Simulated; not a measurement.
# What SVWN5 and B3LYP cost for C3H8OS

C3H8OS has 13 atoms, and is taken here with a charge of +1 and with spin multiplicity 2. A run at the B3LYP-D3(BJ)/aug-pcseg-2 level (418 basis functions) took 63 s, on 4 threads of an Arm Neoverse V1. Every run below took under five minutes.

Neighbour distances include: C–S 1.91 to 2.05 Å, C–O 1.45 Å, C–C 1.37 Å, O–H 0.99 Å. The geometry need not be a minimum. Single point with forces, run with an electronic-structure code. Settings: aug-pcseg-2 (418 functions); unrestricted. B3LYP-D3(BJ) took 63 s on 4 threads of an Arm Neoverse V1. Result: energy −592.20094 hartree.

Another geometry was used too. Neighbour distances include: C–S 1.67 to 1.85 Å, C–O 1.52 Å, C–C 1.71 Å, O–H 0.94 Å. The geometry need not be a minimum. Single point, computed with an electronic-structure code. Settings: def2-SVPD (174 functions); unrestricted; density fitting. SVWN5 took 2.2 s on 4 threads of an Arm Neoverse V1. Result: energy −588.83615 hartree.

The B3LYP-D3(BJ)/aug-pcseg-2 run was launched with `dft run in.yaml --threads 4 --pin off --events-out ev --progress --plain --max-ram 10444MiB`.

Each time is the wall time of a single run on a shared host, where other jobs can slow it. The times of the program are those of a development build of December 2026. Unless noted, its times include a search for a lower state from other starts. Results belong to these settings; their convergence is not shown here.
